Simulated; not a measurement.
# Cu2Sn: results and run times by method

Cu2Sn has 3 atoms, and is taken here as neutral and with spin multiplicity 3, which need not be its ground state. A run at the RPA@PBE/def2-TZVP level (140 basis functions) took 6.0 s, on 4 threads of an Arm Neoverse V1, building on an earlier run.

Neighbour distances: Cu–Sn 2.57 Å, Cu–Cu 2.35 Å. Single points, run with an electronic-structure code. Settings: def2-TZVP (140 functions); unrestricted; no search from other starts; core potential; started from an earlier run. Each one ran with 4 threads of an Arm Neoverse V1.

| Method | Energy (hartree) | Correlation energy (hartree) | Wall time | Notes |
| --- | --- | --- | --- | --- |
| BLYP-D4 | −3495.54079 | – | 3.0 s |  |
| PBE-D4 | −3494.90225 | – | 2.8 s |  |
| B97M-V | −3494.68609 | – | 12 s |  |
| r²SCAN-D4 | −3495.42974 | – | 7.5 s |  |
| HF | −3491.23301 | – | 4.6 s |  |
| B3LYP-D4 | −3495.54976 | – | 5.0 s |  |
| PBE0-D4 | −3494.88872 | – | 5.5 s |  |
| ωB97X-V | −3495.00083 | – | 13 s |  |
| RPA@PBE | −3492.58229 | −1.47385 | 6.0 s | 22 frozen orbitals |

No ratio to PBE-D4 is drawn for the higher levels, because of a start from an earlier run. ⟨S²⟩ of the unrestricted determinant reaches 2.23, against 2.00 for a pure spin state.

The RPA@PBE run was launched with `dft run in.yaml --threads 4 --pin off --events-out ev --progress --plain --max-ram 3916MiB`.

Each time is the wall time of a single run on a shared host, where other jobs can slow it. The times of the program are those of a development build of December 2026. The results hold for the settings shown, and need not be converged.
